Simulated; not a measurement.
# How long does CCSD(T) take for Ge2H2O2?

Ge2H2O2 has 6 atoms, and is taken here as neutral and with spin multiplicity 1. A run at the CCSD(T)/def2-SVP level (102 basis functions) needed 11 s, on 1 thread of an Intel Xeon 6975P-C (Granite Rapids).

Neighbour distances: Ge–Ge 2.95 Å, Ge–O 1.73 to 2.15 Å, Ge–H 1.61 Å, O–H 0.96 Å. Single points, run with an electronic-structure code. Each one ran with 1 thread of an Intel Xeon 6975P-C (Granite Rapids).
- PBE0 (def2-TZVPD, 206 functions; also forces): 14 s; energy −4305.09441 hartree, HOMO–LUMO gap 4.01 eV, dipole 3.42 D
- MP2 (def2-TZVPP, 186 functions; 20 frozen orbitals): 6.0 s; energy −4302.68900 hartree, correlation energy −0.94650 hartree
- CCSD(T) (def2-SVP, 102 functions; 20 frozen orbitals): 11 s; energy −4301.84722 hartree, correlation energy −0.82860 hartree

No ratio to PBE0/def2-TZVPD is drawn for MP2/def2-TZVPP or CCSD(T)/def2-SVP, since the runs differ in settings.

The CCSD(T)/def2-SVP run was launched with `dft run input.yaml --threads 1 --pin off --max-ram 2610MiB --events-out events.jsonl --progress --plain --runs-dir runs`.

Times are wall-clock times, each measured once on a shared host, where other jobs can slow it. The program was a development build of December 2026, and later builds may differ in speed. Unless noted, its times include a search for a lower state from other starts. Results belong to these settings; their convergence is not shown here.
